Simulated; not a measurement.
# Timings for AlGe3H9: PBE, CCSD(T) and more

AlGe3H9 has 13 atoms, and is taken here with a charge of +1 and with spin multiplicity 2. A run at the CCSD(T)/def2-TZVPP level (312 basis functions) took 34 s, on one NVIDIA H100 GPU and 2 threads of an AMD EPYC 7R13 (Zen 3). Every run below took under a minute.

Neighbour distances: Al–Ge 2.48 Å, Ge–H 1.54 Å. Single points, computed with an electronic-structure code. Settings: unrestricted. Hardware for each run: one NVIDIA H100 GPU and 2 threads of an AMD EPYC 7R13 (Zen 3).

| Method | Basis | Energy (hartree) | Correlation energy (hartree) | Wall time | Notes |
| --- | --- | --- | --- | --- | --- |
| PBE-D4 | def2-TZVPP (312 functions) | −6477.43926 | – | 12 s |  |
| r²SCAN-D4 | def2-TZVPP (312 functions) | −6478.47342 | – | 20 s |  |
| B3LYP-D4 | def2-TZVPP (312 functions) | −6478.71363 | – | 10 s |  |
| PBE0-D4 | def2-TZVPP (312 functions) | −6477.62719 | – | 12 s |  |
| ωB97M-V | def2-TZVPP (312 functions) | −6478.11545 | – | 21 s |  |
| B2PLYP | def2-TZVPP (312 functions) | −6477.28269 | – | 13 s | 32 frozen orbitals |
| MP2 | def2-QZVPP (607 functions) | −6474.72008 | −1.63704 | 21 s | 32 frozen orbitals |
| CCSD(T) | def2-TZVPP (312 functions) | −6473.87836 | −0.92965 | 34 s | 32 frozen orbitals |

No ratio to PBE-D4/def2-TZVPP is drawn for the higher levels, because of different settings or searches for a lower state. A busy host probably lengthened the run of CCSD(T)/def2-TZVPP.

The CCSD(T)/def2-TZVPP run was launched with `dft run in.yaml --threads 2 --pin off --events-out ev --progress --plain --max-ram 20480MiB --backend cuda --devices 0, --max-vram 18GiB`.

Times are wall-clock times, each measured once on a host shared with other jobs, which makes it rough. Other jobs may have used the GPU too. The times of the program are those of a development build of December 2026. Unless noted, its times include a search for a lower state from other starts. The results hold for the settings shown, and need not be converged.
